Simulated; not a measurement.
# C2HF2Na: results and run times by method

C2HF2Na has 6 atoms, and is taken here as neutral and with spin multiplicity 3, which need not be its ground state. A run at the PBE0/def2-TZVPD level (198 basis functions) took 30 s, on 2 threads of an Arm Neoverse V1.

Neighbour distances include: Na–F 2.34 Å, Na–C 2.28 to 2.65 Å, C–F 1.34 to 1.41 Å, C–C 1.31 Å. Single point, run with an electronic-structure code. Settings: def2-TZVPD (198 functions); unrestricted. PBE0 took 30 s on 2 threads of an Arm Neoverse V1. Result: energy −438.34362 hartree.

Another geometry was used too. Neighbour distances include: Na–F 2.15 Å, Na–C 2.24 to 2.51 Å, C–F 1.36 to 1.41 Å, C–C 1.29 Å. Single point, computed with an electronic-structure code. Settings: def2-SVP (76 functions); unrestricted; no search from other starts. r²SCAN-D4 took 6.3 s on 2 threads of an Arm Neoverse V1. Result: energy −438.17094 hartree.

The PBE0/def2-TZVPD run was launched with `dft run input.yaml --threads 2 --pin off --max-ram 4350MiB --events-out events.jsonl --progress --plain --runs-dir runs`.

Each time is the wall time of a single run on a shared host, where other jobs can slow it. The times of the program are those of a development build of December 2026. Unless noted, its times include a search for a lower state from other starts. Results belong to these settings; their convergence is not shown here.
